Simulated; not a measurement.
# What PBE and r²SCAN cost for Cs4PbCl6

The system is a periodic cell of composition Cs4PbCl6. A run at the r²SCAN level (22 atoms, 3×3×3 k mesh) needed 4.1 min, on 1 thread of an Arm Neoverse N1. Every run below took under five minutes.

Cell: 22 atoms, space group R-3c, edges of 9.471 Å, angles of 88.8°, 38.59 Å³ per atom. Single points with forces and stress, run with an electronic-structure code. Settings: a 3×3×3 k mesh; no spin polarisation.

| Method | Basis | Gap (eV) | Pressure (GPa) | Largest force (eV/Å) | Wall time | Hardware | Notes |
| --- | --- | --- | --- | --- | --- | --- | --- |
| PBE | PAW, 420 eV | 4.27 | 0.6 | 0.049 | 36 s | 1 thread, Arm Neoverse V2 |  |
| r²SCAN | PAW, 500 eV | 4.67 | 0.0 | 0.006 | 4.1 min | 1 thread, Arm Neoverse N1 | also populations and field gradients |

No cost ratio is given, since the runs differ in hardware and settings.

The r²SCAN run was launched with `dft run input.yaml --threads 1 --pin off --max-ram 2560MiB --backend cpu --events-out ev --progress --plain --runs-dir out`.

Each time is the wall time of a single run on a shared host, where other jobs can slow it. The times of the program are those of a development build of December 2026. Gaps are read on the k mesh, which can miss the band edges. The results hold for the settings shown, and need not be converged.
